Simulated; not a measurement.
# CH8AlAsO at 12 levels of theory: results, times and hardware

CH8AlAsO has 12 atoms, and is taken here as neutral and with spin multiplicity 1. A run at the CCSD(T)/def2-TZVPP level (264 basis functions) took 2.4 min, on 8 threads of an Arm Neoverse V1. Every run below took under five minutes.

Neighbour distances include: Al–As 2.69 Å, Al–O 1.70 Å, Al–C 1.94 Å, As–H 1.52 to 1.53 Å. The geometry comes from a search for a transition state. Single points, run with an electronic-structure code. Each run used 8 threads of an Arm Neoverse V1.

| Method | Basis | Energy (hartree) | Correlation energy (hartree) | HOMO–LUMO gap (eV) | Wall time | Notes |
| --- | --- | --- | --- | --- | --- | --- |
| LDA | def2-TZVPP (264 functions) | −2591.21433 | – | – | 0.95 s |  |
| PBE-D4 | def2-TZVPP (264 functions) | −2595.90471 | – | – | 1.5 s |  |
| B97M-V | def2-TZVPP (264 functions) | −2596.02364 | – | – | 6.5 s |  |
| r²SCAN-D4 | def2-TZVPP (264 functions) | −2596.42137 | – | – | 3.1 s |  |
| HF | STO-3G (45 functions) | −2564.10461 | – | – | 0.15 s |  |
| B3LYP-D4 | def2-TZVPP (264 functions) | −2596.60329 | – | – | 2.0 s |  |
| PBE0-D4 | def2-TZVPP (264 functions) | −2595.99946 | – | 6.38 | 2.3 s |  |
| ωB97M-V | def2-TZVPP (264 functions) | −2596.30100 | – | – | 6.5 s |  |
| B2PLYP | def2-TZVPP (264 functions) | −2595.92672 | – | – | 4.1 s | 16 frozen orbitals |
| MP2 | def2-QZVPP (513 functions) | −2594.75121 | −1.14670 | – | 17 s | 16 frozen orbitals |
| RPA@PBE | def2-TZVPP (264 functions) | −2594.83536 | −1.34931 | – | 5.5 s | 16 frozen orbitals |
| CCSD(T) | def2-TZVPP (264 functions) | −2594.44015 | −0.89437 | – | 2.4 min | 16 frozen orbitals |

At the same numerical settings on the same kind of machine, B2PLYP/def2-TZVPP took about 2.7 times as long as PBE-D4/def2-TZVPP, RPA@PBE/def2-TZVPP about 3.7 times and CCSD(T)/def2-TZVPP about 95 times. No ratio to PBE-D4/def2-TZVPP is drawn for MP2/def2-QZVPP, since the runs differ in settings.

The CCSD(T)/def2-TZVPP run was launched with `dft run in.yaml --threads 8 --pin off --events-out ev --progress --plain --max-ram 19148MiB`.

Times are wall-clock times, each measured once on a shared host, where other jobs can slow it. The times of the program are those of a development build of December 2026. Unless noted, its times include a search for a lower state from other starts. Results belong to these settings; their convergence is not shown here.
